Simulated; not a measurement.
# Timings for CH6InN: HF and r²SCAN

CH6InN has 9 atoms, and is taken here as neutral and with spin multiplicity 1. A run at the r²SCAN-D4/def2-SVP level (84 basis functions) finished in 2.7 s, on 2 threads of an Intel Xeon at 2.5 GHz (Skylake/Cascade Lake).

Neighbour distances: In–N 2.08 Å, N–H 1.01 to 1.02 Å, C–H 1.08 to 1.09 Å. No bond of normal length joins CH4 and InNH2, which come within 3.04 Å. Single points, run with an electronic-structure code. Hardware for each run: 2 threads of an Intel Xeon at 2.5 GHz (Skylake/Cascade Lake).

| Method | Basis | Energy (hartree) | Wall time | Notes |
| --- | --- | --- | --- | --- |
| r²SCAN-D4 | def2-SVP (84 functions) | −286.54522 | 2.7 s | no search from other starts; core potential |
| HF | STO-3G (43 functions) | −5777.46603 | 1.4 s |  |

No ratio is drawn from the two times, since the runs differ in settings.

The r²SCAN-D4/def2-SVP run was launched with `dft run input.yaml --threads 2 --pin off --max-ram 4350MiB --events-out events.jsonl --progress --plain --runs-dir runs`.

Each time is the wall time of a single run on a shared host, where other jobs can slow it. The program was a development build of December 2026, and later builds may differ in speed. Unless noted, its times include a search for a lower state from other starts. The results hold for the settings shown, and need not be converged.
